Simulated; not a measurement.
# Timings for Li2H3: PBE, CCSD(T) and more

Li2H3 has 5 atoms, and is taken here as neutral and with spin multiplicity 4, which need not be its ground state. A run at the CCSD(T)/def2-TZVPP level (80 basis functions) finished in 1.6 s, on 4 threads of an Arm Neoverse V1, building on an earlier run. Every run below took under ten seconds.

Neighbour distances: H–H 0.75 Å. No bond of normal length joins Li, Li, H2 and H, which come within 3.05 Å. Single points, run with an electronic-structure code. Settings: unrestricted; started from an earlier run. Each run used 4 threads of an Arm Neoverse V1.

| Method | Basis | Energy (hartree) | Correlation energy (hartree) | Wall time | Notes |
| --- | --- | --- | --- | --- | --- |
| PBE-D4 | def2-TZVP (46 functions) | −16.60057 | – | 0.30 s | no search from other starts |
| B97M-V | def2-TZVP (46 functions) | −16.68815 | – | 1.4 s | no search from other starts |
| r²SCAN-D4 | def2-TZVP (46 functions) | −16.63553 | – | 0.80 s | no search from other starts |
| HF | def2-TZVP (46 functions) | −16.49099 | – | 0.10 s | no search from other starts |
| CAM-B3LYP-D4 | def2-TZVP (46 functions) | −16.61806 | – | 0.40 s | no search from other starts |
| HSE06-D4 | def2-TZVP (46 functions) | −16.60906 | – | 0.40 s | no search from other starts |
| PBE0-D4 | def2-TZVP (46 functions) | −16.61210 | – | 0.45 s |  |
| B2PLYP | def2-TZVP (46 functions) | −16.61969 | – | 0.40 s | no frozen orbitals; no search from other starts |
| MP2 | def2-TZVP (46 functions) | −16.58232 | −0.09132 | 0.10 s | no frozen orbitals; no search from other starts |
| RPA@PBE | def2-TZVP (46 functions) | −16.73266 | −0.24923 | 0.45 s | no frozen orbitals; no search from other starts |
| CCSD(T) | def2-TZVPP (80 functions) | −16.60670 | −0.11486 | 1.6 s | no frozen orbitals; no search from other starts |

No ratio to PBE-D4/def2-TZVP is drawn for the higher levels, because of different settings or a start from an earlier run.

The CCSD(T)/def2-TZVPP run was launched with `dft run in.yaml --threads 4 --pin off --events-out ev --progress --plain --max-ram 3916MiB`.

Each time is the wall time of a single run on a shared host, where other jobs can slow it. The program was a development build of December 2026, and later builds may differ in speed. Unless noted, its times include a search for a lower state from other starts. The results hold for the settings shown, and need not be converged.
